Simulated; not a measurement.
# How long does HSE06 take for TiSnO4?

The system is a crystal of composition TiSnO4. A run at the HSE06 level (6 atoms, 6×6×6 k mesh) needed 75 s, on one NVIDIA H100 GPU and 2 threads of an AMD EPYC 7R13 (Zen 3). Every run below took under five minutes.

Cell: 6 atoms, space group I-4m2, edges of 5.781 Å, angles of 141.1°, 141.1° and 56.2°, 12.61 Å³ per atom. Single points with forces, stress and bands on a path, computed with an electronic-structure code. Settings: no spin polarisation.

| Method | Basis | k mesh | Gap (eV) | Pressure (GPa) | Largest force (eV/Å) | Wall time | Hardware |
| --- | --- | --- | --- | --- | --- | --- | --- |
| PBE | PAW, 420 eV | 10×10×10 | 2.41 | 5.8 | 0.169 | 12 s | 2 threads, AMD EPYC 7R13 (Zen 3) |
| r²SCAN | PAW, 500 eV | 10×10×10 | 2.78 | 0.0 | 0.002 | 24 s | 2 threads, AMD EPYC 7R13 (Zen 3) |
| HSE06 | PAW, 420 eV | 6×6×6 | 3.97 | −1.9 | 0.165 | 75 s | 1 × NVIDIA H100 + 2 threads, AMD EPYC 7R13 (Zen 3) |
| PBE0 | PAW, 420 eV | 6×6×6 | 4.73 | −2.0 | 0.167 | 66 s | 1 × NVIDIA H100 + 2 threads, AMD EPYC 7R13 (Zen 3) |

No ratio to PBE is drawn for r²SCAN, HSE06 or PBE0, since the runs differ in hardware or settings. A busy host probably lengthened the runs of r²SCAN, HSE06 and PBE0.

Starting cell: 6 atoms, space group I-4m2, edges of 5.870 Å, angles of 141.4°, 141.4° and 55.8°, 13.04 Å³ per atom. Relaxations of cell and atoms, computed with an electronic-structure code. Settings: an 8×8×8 k mesh; no spin polarisation. Each run used 4 threads of an Arm Neoverse V1.

| Method | Basis | Relaxed volume (Å³/atom) | Gap (eV) | Wall time | Notes |
| --- | --- | --- | --- | --- | --- |
| PBEsol | PAW, 420 eV | 12.65 | 2.41 | 27 s |  |
| r²SCAN | PAW, 500 eV | 12.61 | 2.78 | 47 s | also fields on a grid |

No ratio is drawn from the two times, since the runs differ in settings.

The r²SCAN (relaxation) run was launched with `dft run input.yaml --threads 4 --pin off --max-ram 5529MiB --backend cpu --events-out ev --progress --plain --runs-dir out`.

Each time is the wall time of a single run on a shared host, where other jobs can slow it. Other jobs may have used the GPU too. The times of the program are those of a development build of December 2026. Gaps are read on the k mesh, which can miss the band edges. The results hold for the settings shown, and need not be converged.
